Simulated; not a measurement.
# How long does PBE0 take for Si2PN?

Si2PN has 4 atoms, and is taken here as neutral and with spin multiplicity 3, which need not be its ground state. A run at the PBE0/def2-TZVPD level (166 basis functions) finished in 82 s, on 1 thread of an Arm Neoverse V1. Every run below took under five minutes.

Neighbour distances: Si–P 2.29 Å, P–N 1.74 Å, Si–N 1.74 Å. Single points, computed with an electronic-structure code. Settings: unrestricted. Hardware for each run: 1 thread of an Arm Neoverse V1.

| Method | Basis | Energy (hartree) | Wall time | Notes |
| --- | --- | --- | --- | --- |
| r²SCAN-D4 | def2-SVP (68 functions) | −974.57951 | 4.5 s | no search from other starts |
| HF | STO-3G (32 functions) | −961.74809 | 0.44 s |  |

No ratio is drawn from the two times, since the runs differ in settings. ⟨S²⟩ of the unrestricted determinant reaches 2.31, against 2.00 for a pure spin state.

Another geometry was used too. Neighbour distances: Si–P 2.24 Å, P–N 2.12 Å, Si–N 1.75 Å. Single point, computed with an electronic-structure code. Settings: def2-TZVPD (166 functions); unrestricted. PBE0 took 82 s on 1 thread of an Arm Neoverse V1. Result: energy −974.59255 hartree.

The PBE0/def2-TZVPD run was launched with `dft run input.yaml --threads 1 --pin off --max-ram 2610MiB --events-out events.jsonl --progress --plain --runs-dir runs`.

Each time is the wall time of a single run on a host shared with other jobs, which makes it rough. The times of the program are those of a development build of December 2026. Unless noted, its times include a search for a lower state from other starts. Results belong to these settings; their convergence is not shown here.
